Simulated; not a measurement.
# Timings for CH4CoO: LDA, B3LYP and more

CH4CoO has 7 atoms, and is taken here with a charge of +1 and with spin multiplicity 3, which need not be its ground state. A geometry optimisation at the B3LYP-D4/def2-TZVPP level (182 basis functions) finished in 84 s, on 4 threads of an Intel Xeon Platinum 8488C (Sapphire Rapids). Every run below took under five minutes.

Neighbour distances at the start: Co–O 1.98 Å, Co–C 1.78 Å, O–H 0.98 Å, C–H 1.11 Å. Geometry optimisations, computed with an electronic-structure code. Settings: unrestricted.
- LDA (def2-SVP, 79 functions): 46 s on 2 threads of an Intel Xeon Platinum 8175M (Skylake); energy −1494.43057 hartree
- r²SCAN-D4 (def2-TZVPP, 182 functions): 2.4 min on 4 threads of an Intel Xeon Platinum 8488C (Sapphire Rapids); energy −1498.19682 hartree
- HF (def2-SVP, 79 functions): 2.1 min on 2 threads of an Intel Xeon Platinum 8175M (Skylake); energy −1495.93944 hartree
- B3LYP-D4 (def2-TZVPP, 182 functions): 84 s on 4 threads of an Intel Xeon Platinum 8488C (Sapphire Rapids); energy −1498.31716 hartree
- PBE0-D4 (def2-TZVPP, 182 functions): 82 s on 4 threads of an Intel Xeon Platinum 8488C (Sapphire Rapids); energy −1497.90511 hartree

No ratio to LDA/def2-SVP is drawn for r²SCAN-D4/def2-TZVPP, B3LYP-D4/def2-TZVPP or PBE0-D4/def2-TZVPP, since the runs differ in hardware and settings. ⟨S²⟩ of the unrestricted determinant reaches 3.02, against 2.00 for a pure spin state.

The B3LYP-D4/def2-TZVPP run was launched with `dft run input.yaml --threads 4 --pin off --max-ram 10240MiB --backend cpu --events-out ev --progress --plain --runs-dir out`.

Each time is the wall time of a single run on a shared host, where other jobs can slow it. The times of the program are those of a development build of December 2026. Unless noted, its times include a search for a lower state from other starts. The results hold for the settings shown, and need not be converged.
